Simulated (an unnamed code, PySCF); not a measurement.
# C4H10BNS at 4 levels of theory: results, times and hardware

C4H10BNS (SMILES NB1CCCCS1) has 17 atoms, and is taken here as neutral and with spin multiplicity 1. A run at the CCSD(T)/def2-SVP level (152 basis functions) took 35 s in the unnamed code, on 4 threads of an Arm Neoverse V1.

Neighbour distances include: C–S 1.85 Å, B–S 1.83 Å, C–C 1.53 to 1.54 Å, B–N 1.41 Å. Single points, run with the unnamed code. Hardware for each run: 4 threads of an Arm Neoverse V1.

| Method | Basis | Energy (hartree) | Correlation energy (hartree) | Wall time | Notes |
| --- | --- | --- | --- | --- | --- |
| MP2 | def2-TZVPP (368 functions) | −635.31966 | −1.17191 | 11 s | 11 frozen orbitals |
| CCSD(T) | def2-SVP (152 functions) | −634.80744 | −1.05523 | 35 s | 11 frozen orbitals |

No ratio is drawn from the two times, since the runs differ in settings.

Another geometry was used too. Neighbour distances include: C–S 1.84 Å, B–S 1.81 Å, B–N 1.39 Å, C–C 1.52 to 1.53 Å. NMR calculation with field gradients, computed with PySCF 2.14.0 (with in-house routines). Settings: pcSseg-1 (176 functions); density fitting; PBE0. Result: mean C shielding 159.3 ppm, mean H shielding 29.66 ppm, HOMO–LUMO gap 7.36 eV.

Another geometry was used too. Neighbour distances include: C–S 1.84 Å, B–S 1.81 Å, C–C 1.52 to 1.53 Å, B–N 1.39 Å. Single point, run with the unnamed code. Settings: def2-SVP (152 functions); no search from other starts. r²SCAN-D4 took 2.3 s on 4 threads of an Arm Neoverse V1. Result: energy −635.86376 hartree.

The CCSD(T)/def2-SVP run was launched with `dft run input.yaml --threads 4 --pin off --max-ram 7830MiB --events-out events.jsonl --progress --plain --runs-dir runs`.

Times are wall-clock times, each measured once on a host shared with other jobs, which makes it rough. The unnamed code was a development build of December 2026, and later builds may differ in speed. Unless noted, its times include a search for a lower state from other starts. Results belong to these settings; their convergence is not shown here.
